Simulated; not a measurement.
# The cost of calculations on CH4AlCl3O

CH4AlCl3O has 10 atoms, and is taken here as neutral and with spin multiplicity 1. A run at the r²SCAN-D4/def2-SVP level (120 basis functions) finished in 1.4 s, on 2 threads of an Intel Xeon 6975P-C (Granite Rapids).

Neighbour distances include: Al–Cl 2.04 to 2.43 Å, C–Cl 1.80 to 1.81 Å, Al–O 1.92 Å, Al–C 2.06 Å. Single points, run with an electronic-structure code. Each run used 2 threads of an Intel Xeon 6975P-C (Granite Rapids).

| Method | Basis | Energy (hartree) | HOMO–LUMO gap (eV) | Wall time | Notes |
| --- | --- | --- | --- | --- | --- |
| r²SCAN-D4 | def2-SVP (120 functions) | −1738.06937 | 5.52 | 1.4 s | no search from other starts |
| HF | STO-3G (50 functions) | −1716.42771 | – | 0.22 s |  |

No cost ratio is given, since the runs differ in settings.

The r²SCAN-D4/def2-SVP run was launched with `dft run input.yaml --threads 2 --pin off --max-ram 5220MiB --events-out events.jsonl --progress --plain --runs-dir runs`.

Each time is the wall time of a single run on a shared host, where other jobs can slow it. The times of the program are those of a development build of December 2026. Unless noted, its times include a search for a lower state from other starts. Results belong to these settings; their convergence is not shown here.
